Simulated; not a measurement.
# MnCd3Te4: results and run times by method

The system is a crystal of composition MnCd3Te4. A relaxation of cell and atoms at the r²SCAN level (8 atoms, 6×4×4 k mesh) needed 8.7 min, on 2 threads of an Intel Xeon 6975P-C (Granite Rapids).

Starting cell: 8 atoms, space group Pmm2, edges of 4.605, 6.512 and 9.209 Å, angles of 90°, 34.52 Å³ per atom. Relaxation of cell and atoms, run with an electronic-structure code. Further output: populations. Settings: plane waves to 500 eV with PAW; a 6×4×4 k mesh; spin-polarised. r²SCAN took 8.7 min on 2 threads of an Intel Xeon 6975P-C (Granite Rapids). Result: relaxed volume 34.35 Å³/atom, gap 1.10 eV, net moment 5.00 μB.

Starting cell: 8 atoms, space group Pmm2, edges of 4.611, 9.208 and 6.482 Å, angles of 90°, 34.40 Å³ per atom. Relaxation of cell and atoms, run with an electronic-structure code. Further output: populations. Settings: plane waves to 420 eV with PAW; an 8×4×6 k mesh; spin-polarised. PBE took 31 min on 1 thread of an Arm Neoverse V1. Result: relaxed volume 35.01 Å³/atom, gap 0.47 eV, net moment 5.00 μB.

The r²SCAN run was launched with `dft run input.yaml --threads 2 --pin off --max-ram 5120MiB --backend cpu --events-out ev --progress --plain --runs-dir out`.

Each time is the wall time of a single run on a host shared with other jobs, which makes it rough. The times of the program are those of a development build of December 2026. With spin, its times can include a search for a lower state. Gaps are read on the k mesh, which can miss the band edges. Some runs may not have reached the lowest state. The results hold for the settings shown, and need not be converged.
